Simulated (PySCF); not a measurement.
# C6H6BN3O2S at 2 levels of theory: results, times and hardware

C6H6BN3O2S (SMILES NC(=O)N1N=Cc2sccc2B1O) has 19 atoms, and is taken here as neutral and with spin multiplicity 1. An NMR calculation at the PBE0/pcSseg-1 level (258 basis functions) finished in 65 s in PySCF, on 1 thread of an Arm Neoverse V1. Every run below took under ten minutes.

Neighbour distances include: C–S 1.72 to 1.73 Å, C–O 1.22 Å, N–N 1.35 Å, C–N 1.29 to 1.42 Å. NMR calculations, computed with PySCF 2.14.0 (with in-house routines). Settings: density fitting. Hardware for each run: 1 thread of an Arm Neoverse V1.
- PBE0 (pcSseg-1, 258 functions; continuum solvent, methanol): 65 s; mean C shielding 38.3 ppm, mean H shielding 23.35 ppm, HOMO–LUMO gap 5.04 eV
- ωB97X-D (pcSseg-2, 559 functions): 6.6 min; mean C shielding 32.2 ppm, mean H shielding 23.56 ppm, HOMO–LUMO gap 8.33 eV

No ratio is drawn from the two times, since the runs differ in settings.

Each time is the wall time of a single run on a shared host, where other jobs can slow it. Results belong to these settings; their convergence is not shown here.
